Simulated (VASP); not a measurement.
# How long does r²SCAN take for KCO3?

The system is a crystal of composition KCO3. A run at the r²SCAN level (20 atoms, 1×2×3 k mesh) took 8.1 min in VASP, with 1 MPI rank on an AMD EPYC (Zen 5). Every run below took under ten minutes.

Cell: 20 atoms, space group P2_1/c, edges of 15.110, 5.670 and 3.710 Å, angles of 90°, 103.7° and 90°, 15.44 Å³ per atom. Single points with forces and stress, computed with VASP 6.6.1. Settings: a 1×2×3 k mesh; no spin polarisation.

| Method | Basis | Gap (eV) | Pressure (GPa) | Largest force (eV/Å) | Wall time | Hardware |
| --- | --- | --- | --- | --- | --- | --- |
| PBE | PAW (C, K_sv, O), 600 eV | 0.50 | −3.2 | 2.246 | 2.1 min | 1 MPI rank, Intel Xeon Platinum 8488C (Sapphire Rapids) |
| r²SCAN | PAW (C, K_sv, O), 660 eV | 0.53 | −6.2 | 2.719 | 8.1 min | 1 MPI rank, AMD EPYC (Zen 5) |

No ratio is drawn from the two times, since the runs differ in hardware and settings. The forces show that the atoms are well away from equilibrium. The time of r²SCAN includes a first step with PBE, which took 3.2 min.

Each step of the r²SCAN run was launched with `mpirun -np 1 vasp_std > vasp.out`.

Times are wall-clock times, each measured once on a shared host, where other jobs can slow it. Gaps are read on the k mesh, which can miss the band edges. Results belong to these settings; their convergence is not shown here.
